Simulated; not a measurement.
# Timings for VGe3: PBE and r²SCAN

The system is a crystal of composition VGe3. A run at the r²SCAN level (8 atoms, 12×12×4 k mesh) finished in 39 s, on 1 thread of an Intel Xeon Platinum 8488C (Sapphire Rapids). Every run below took under a minute.

Cell: 8 atoms, space group P6_3/mmc, edges of 4.341, 4.341 and 8.526 Å, angles of 90°, 90° and 120°, 17.39 Å³ per atom. Single points with forces and stress, computed with an electronic-structure code. Settings: no spin polarisation. Hardware for each run: 1 thread of an Intel Xeon Platinum 8488C (Sapphire Rapids).
- PBE (plane waves to 420 eV with PAW; 6×6×4 mesh): 7.3 s; no gap, pressure 0.0 GPa, largest force 0.030 eV/Å
- r²SCAN (plane waves to 500 eV with PAW; 12×12×4 mesh): 39 s; no gap, pressure −2.6 GPa, largest force 0.135 eV/Å

No ratio is drawn from the two times, since the runs differ in settings.

The r²SCAN run was launched with `dft run input.yaml --threads 1 --pin off --max-ram 2560MiB --backend cpu --events-out ev --progress --plain --runs-dir out`.

Times are wall-clock times, each measured once on a shared host, where other jobs can slow it. The times of the program are those of a development build of December 2026. Results belong to these settings; their convergence is not shown here.
